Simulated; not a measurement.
# The cost of calculations on C2N2S

C2N2S (SMILES N#CSC#N) has 5 atoms, and is taken here as neutral and with spin multiplicity 1. A run at the CCSD(T)/def2-QZVPP level (298 basis functions) took 8.5 s, on one NVIDIA H100 GPU and 2 threads of an AMD EPYC 7R13 (Zen 3). Every run below took under a minute.

Neighbour distances: C–S 1.69 Å, C–N 1.15 Å. Single points, run with an electronic-structure code.

| Method | Basis | Energy (hartree) | Correlation energy (hartree) | HOMO–LUMO gap (eV) | Dipole (D) | Wall time | Hardware | Notes |
| --- | --- | --- | --- | --- | --- | --- | --- | --- |
| LDA | def2-TZVPP (166 functions) | −580.98665 | – | 4.68 | – | 0.70 s | 2 threads, AMD EPYC 7R13 (Zen 3) |  |
| revPBE-D4 | def2-TZVPP (166 functions) | −583.82584 | – | 4.74 | – | 1.1 s | 2 threads, AMD EPYC 7R13 (Zen 3) |  |
| B97M-V | def2-TZVPP (166 functions) | −583.80742 | – | 5.32 | – | 3.5 s | 2 threads, AMD EPYC 7R13 (Zen 3) |  |
| r²SCAN-D4 | def2-TZVPP (166 functions) | −583.79349 | – | 5.14 | 3.07 | 2.3 s | 2 threads, AMD EPYC 7R13 (Zen 3) | also forces |
| HSE06-D4 | def2-TZVPP (166 functions) | −583.55099 | – | 6.20 | – | 1.6 s | 2 threads, AMD EPYC 7R13 (Zen 3) |  |
| PBE0-D4 | def2-TZVPP (166 functions) | −583.56741 | – | 6.98 | – | 1.6 s | 2 threads, AMD EPYC 7R13 (Zen 3) |  |
| r²SCAN0-D4 | def2-TZVPP (166 functions) | −583.75214 | – | 7.24 | – | 2.5 s | 2 threads, AMD EPYC 7R13 (Zen 3) |  |
| PBE-QIDH | def2-TZVPP (166 functions) | −583.44547 | – | – | – | 2.9 s | 2 threads, AMD EPYC 7R13 (Zen 3) | 9 frozen orbitals |
| RPA@PBE | def2-TZVPP (166 functions) | −583.42128 | −1.28658 | – | – | 2.3 s | 2 threads, AMD EPYC 7R13 (Zen 3) | 9 frozen orbitals |
| CCSD(T) | def2-TZVPP (166 functions) | −583.08310 | −0.89248 | – | – | 7.0 s | 1 × NVIDIA H100 + 2 threads, AMD EPYC 7R13 (Zen 3) | 9 frozen orbitals |
| CCSD(T) | def2-QZVPP (298 functions) | −583.15489 | −0.94629 | – | – | 8.5 s | 1 × NVIDIA H100 + 2 threads, AMD EPYC 7R13 (Zen 3) | 9 frozen orbitals |

At the same numerical settings on the same kind of machine, PBE0-D4/def2-TZVPP took about 1.4 times as long as revPBE-D4/def2-TZVPP, PBE-QIDH/def2-TZVPP about 2.5 times and RPA@PBE/def2-TZVPP about 2.0 times. No ratio to revPBE-D4/def2-TZVPP is drawn for r²SCAN-D4/def2-TZVPP, CCSD(T)/def2-TZVPP or CCSD(T)/def2-QZVPP, since the runs differ in hardware or settings.

Neighbour distances at the start: C–S 1.71 Å, C–N 1.18 Å. Geometry optimisations, run with an electronic-structure code.

| Method | Basis | Energy (hartree) | Dipole (D) | Wall time | Hardware |
| --- | --- | --- | --- | --- | --- |
| PBE-D4 | def2-SVP (74 functions) | −583.19422 | 2.68 | 11 s | 2 threads, Intel Xeon at 2.5 GHz (Skylake/Cascade Lake) |
| r²SCAN-D4 | def2-TZVPP (166 functions) | −583.79367 | 3.02 | 23 s | 4 threads, AMD EPYC (Zen 3) |
| PBE0-D4 | def2-TZVPP (166 functions) | −583.56741 | 3.06 | 23 s | 4 threads, AMD EPYC (Zen 3) |

No ratio to PBE-D4/def2-SVP is drawn for r²SCAN-D4/def2-TZVPP or PBE0-D4/def2-TZVPP, since the runs differ in hardware and settings.

The CCSD(T)/def2-QZVPP run was launched with `dft run in.yaml --threads 2 --pin off --events-out ev --progress --plain --max-ram 32768MiB --backend cuda --devices 0, --max-vram 18GiB`.

Each time is the wall time of a single run on a host shared with other jobs, which makes it rough. Other jobs may have used the GPU too. The times of the program are those of a development build of December 2026. Unless noted, its times include a search for a lower state from other starts. The results hold for the settings shown, and need not be converged.
